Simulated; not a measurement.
# What HF and r²SCAN cost for C4H5BrN2

C4H5BrN2 (SMILES Cn1cncc1Br) has 12 atoms, and is taken here as neutral and with spin multiplicity 1. A run at the r²SCAN-D4/def2-SVP level (141 basis functions) needed 3.6 s, on 2 threads of an Arm Neoverse V2.

Neighbour distances: C–Br 1.87 Å, C–N 1.31 to 1.43 Å, C–C 1.37 Å, C–H 1.07 to 1.09 Å. Single points, computed with an electronic-structure code. Each run used 2 threads of an Arm Neoverse V2.
- r²SCAN-D4 (def2-SVP, 141 functions; no search from other starts): 3.6 s; energy −2838.41920 hartree, HOMO–LUMO gap 5.19 eV
- HF (STO-3G, 53 functions): 0.34 s; energy −2804.65828 hartree

No ratio is drawn from the two times, since the runs differ in settings.

The r²SCAN-D4/def2-SVP run was launched with `dft run input.yaml --threads 2 --pin off --max-ram 5220MiB --events-out events.jsonl --progress --plain --runs-dir runs`.

Each time is the wall time of a single run on a host shared with other jobs, which makes it rough. The times of the program are those of a development build of December 2026. Unless noted, its times include a search for a lower state from other starts. Results belong to these settings; their convergence is not shown here.
